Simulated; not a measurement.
How long does r²SCAN take for ThP?

The system is a crystal of composition ThP. A run at the r²SCAN level (8 atoms, 4×8×4 k mesh) finished in 44 s, on 4 threads of an Arm Neoverse N1. Every run below took under a minute.

Cell: 8 atoms, space group P6_3/mmc, edges of 7.231, 4.070 and 7.048 Å, angles of 90°, 25.93 Å³ per atom. Single points with forces, stress and populations, computed with an electronic-structure code. Settings: a 4×8×4 k mesh; no spin polarisation. Each run used 4 threads of an Arm Neoverse N1.

Method  Basis        Gap (eV)  Pressure (GPa)  Wall time  Notes
LDA     PAW, 420 eV  none      −4.6            18 s
PBEsol  PAW, 420 eV  none      −3.1            18 s
r²SCAN  PAW, 500 eV  none      0.6             44 s       also fields on a grid

No ratio to LDA is drawn for r²SCAN, since the runs differ in settings.

The r²SCAN run was launched with:
    dft run input.yaml --threads 4 --pin off --max-ram 8192MiB --backend cpu --events-out ev --progress --plain --runs-dir out

Times are wall-clock times, each measured once on a host shared with other jobs, which makes it rough. The times of the program are those of a development build of December 2026. Results belong to these settings; their convergence is not shown here.
